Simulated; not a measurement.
# The cost of calculations on CuPNH5

CuPNH5 has 8 atoms, and is taken here with a charge of +1 and with spin multiplicity 2. A run at the PBE0-D4/def2-TZVP level (143 basis functions) took 4.5 s, on 4 threads of an Arm Neoverse N1, building on an earlier run. Every run below took under ten seconds.

Neighbour distances: Cu–P 2.14 Å, Cu–N 1.83 Å, P–H 1.42 to 1.43 Å, N–H 1.02 Å. Single points, computed with an electronic-structure code. Settings: def2-TZVP (143 functions); unrestricted; no search from other starts; started from an earlier run. Each one ran with 4 threads of an Arm Neoverse N1.

| Method | Energy (hartree) | Wall time |
| --- | --- | --- |
| PBE-D4 | −2038.94420 | 3.3 s |
| r²SCAN-D4 | −2039.34620 | 7.5 s |
| PBE0-D4 | −2038.97022 | 4.5 s |

No ratio to PBE-D4 is drawn for r²SCAN-D4 or PBE0-D4, because of a start from an earlier run.

The PBE0-D4 run was launched with `dft run in.yaml --threads 4 --pin off --events-out ev --progress --plain --max-ram 3916MiB`.

Each time is the wall time of a single run on a shared host, where other jobs can slow it. The program was a development build of December 2026, and later builds may differ in speed. Results belong to these settings; their convergence is not shown here.
